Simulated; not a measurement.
# Al49N48: results and run times by method

The system is a supercell of composition Al49N48 with a charge of +3 per cell. A run at the HSE06 level (97 atoms, 1×1×1 shifted k mesh) took 4.5 min, on 7 threads of an Arm Neoverse V2. Every run below took under five minutes.

Cell: 97 atoms, edges of 9.341, 10.787 and 9.967 Å, angles of 90°, 10.35 Å³ per atom. Single points with forces, populations and analysis of states, run with an electronic-structure code. Settings: a 1×1×1 shifted k mesh; no spin polarisation; symmetry off.

| Method | Basis | Gap (eV) | Largest force (eV/Å) | Wall time | Hardware |
| --- | --- | --- | --- | --- | --- |
| LDA | PAW, 420 eV | 4.78 | 0.130 | 3.2 s | 1 × NVIDIA H100 + 4 threads, AMD EPYC 7R13 (Zen 3) |
| PBE | PAW, 420 eV | 4.80 | 0.080 | 4.4 s | 1 × NVIDIA H100 + 4 threads, AMD EPYC 7R13 (Zen 3) |
| r²SCAN | PAW, 500 eV | 5.43 | 0.188 | 7.1 s | 1 × NVIDIA H100 + 4 threads, AMD EPYC 7R13 (Zen 3) |
| HSE06 | PAW, 420 eV | 6.20 | 0.201 | 4.5 min | 7 threads, Arm Neoverse V2 |
| PBE0 | PAW, 420 eV | 6.95 | 0.210 | 29 s | 1 × NVIDIA H100 + 4 threads, AMD EPYC 7R13 (Zen 3) |

No ratio to PBE is drawn for r²SCAN, HSE06 or PBE0, because of different hardware or settings or a GPU on a shared host. The gap is 1.40 eV wider with HSE06 than with PBE.

The PBE0 run was launched with `dft run in.yaml --threads 4 --pin off --max-ram 42750MiB --runs-dir r --events-out ev --progress --plain --backend cuda --devices 0, --max-vram 37GiB`.

Times are wall-clock times, each measured once on a shared host, where other jobs can slow it. Other jobs may have used the GPU too. The program was a development build of December 2026, and later builds may differ in speed. Gaps lie between the cell's highest filled and lowest empty level on the k mesh. Results belong to these settings; their convergence is not shown here.
